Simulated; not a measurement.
The cost of calculations on YAg3Cl6

The system is a crystal of composition YAg3Cl6. A relaxation of cell and atoms at the r²SCAN+rVV10 level (10 atoms, 4×4×4 k mesh) needed 42 s, on 4 threads of an Arm Neoverse V1.

Starting cell: 10 atoms, space group Fm-3m, edges of 7.264 Å, angles of 60°, 27.10 Å³ per atom. Relaxation of cell and atoms, run with an electronic-structure code. Settings: plane waves to 500 eV with PAW; a 4×4×4 k mesh; no spin polarisation. r²SCAN+rVV10 took 42 s on 4 threads of an Arm Neoverse V1. Result: relaxed volume 27.52 Å³/atom, gap 0.57 eV.

Starting cell: 10 atoms, space group Fm-3m, edges of 7.095 Å, angles of 60°, 25.25 Å³ per atom. Relaxation of cell and atoms, computed with an electronic-structure code. Settings: plane waves to 420 eV with PAW; a 4×4×4 k mesh; no spin polarisation. PBEsol took 12 s on 4 threads of an Arm Neoverse V1. Result: relaxed volume 27.10 Å³/atom, gap 0.13 eV.

The r²SCAN+rVV10 run was launched with:
    dft run input.yaml --threads 4 --pin off --max-ram 4608MiB --backend cpu --events-out ev --progress --plain --runs-dir out

Each time is the wall time of a single run on a shared host, where other jobs can slow it. The times of the program are those of a development build of December 2026. Gaps are read on the k mesh, which can miss the band edges. The results hold for the settings shown, and need not be converged.
